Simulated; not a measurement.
# AlNH5O2: results and run times by method

AlNH5O2 (SMILES [NH3+][Al]([OH])[OH]) has 9 atoms, and is taken here with a charge of +1 and with spin multiplicity 3, which need not be its ground state. A run at the PBE0/def2-TZVPD level (205 basis functions) finished in 13 s, on 2 threads of an Intel Xeon 6975P-C (Granite Rapids). Every run below took under a minute.

Neighbour distances: Al–O 1.67 Å, Al–N 1.97 Å, O–H 0.97 Å, N–H 1.04 Å. Single point, computed with an electronic-structure code. Settings: def2-TZVPD (205 functions); unrestricted. PBE0 took 13 s on 2 threads of an Intel Xeon 6975P-C (Granite Rapids). Result: energy −450.07904 hartree.

Another geometry was used too. Neighbour distances: Al–O 1.62 Å, Al–N 1.97 Å, O–H 0.95 Å, N–H 1.02 Å. Single point, computed with an electronic-structure code. Settings: def2-SVP (85 functions); unrestricted; no search from other starts. r²SCAN-D4 took 2.8 s on 2 threads of an Intel Xeon 6975P-C (Granite Rapids). Result: energy −449.93525 hartree.

The PBE0/def2-TZVPD run was launched with `dft run input.yaml --threads 2 --pin off --max-ram 4350MiB --events-out events.jsonl --progress --plain --runs-dir runs`.

Each time is the wall time of a single run on a shared host, where other jobs can slow it. The times of the program are those of a development build of December 2026. Unless noted, its times include a search for a lower state from other starts. Results belong to these settings; their convergence is not shown here.
